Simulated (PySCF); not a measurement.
# C3H9AlBr3P at 4 levels of theory: results, times and hardware

C3H9AlBr3P (SMILES C[P+](C)(C)[Al-]([Br])([Br])[Br]) has 17 atoms, and is taken here as neutral and with spin multiplicity 1. An NMR calculation at the PBE0/pcSseg-1 level (267 basis functions) finished in 76 s in PySCF, on 1 thread of an Arm Neoverse V1. Every run below took under five minutes.

Neighbour distances: Al–Br 2.28 to 2.29 Å, Al–P 2.39 Å, C–P 1.82 Å, C–H 1.10 Å. NMR calculations, run with PySCF 2.14.0 (with in-house routines). Settings: pcSseg-1 (267 functions); density fitting. Each one ran with 1 thread of an Arm Neoverse V1.

| Method | Mean C shielding (ppm) | Mean H shielding (ppm) | HOMO–LUMO gap (eV) | Wall time |
| --- | --- | --- | --- | --- |
| LDA | 171.4 | 29.50 | 5.70 | 72 s |
| BHandHLYP | 176.6 | 30.12 | 9.86 | 77 s |
| PBE0 | 176.3 | 29.93 | 7.91 | 76 s |
| WP04 | 163.2 | 30.17 | 7.02 | 80 s |

On like hardware and at like settings, PBE0 took about 1.1 times as long as LDA.

Times are wall-clock times, each measured once on a host shared with other jobs, which makes it rough. The results hold for the settings shown, and need not be converged.
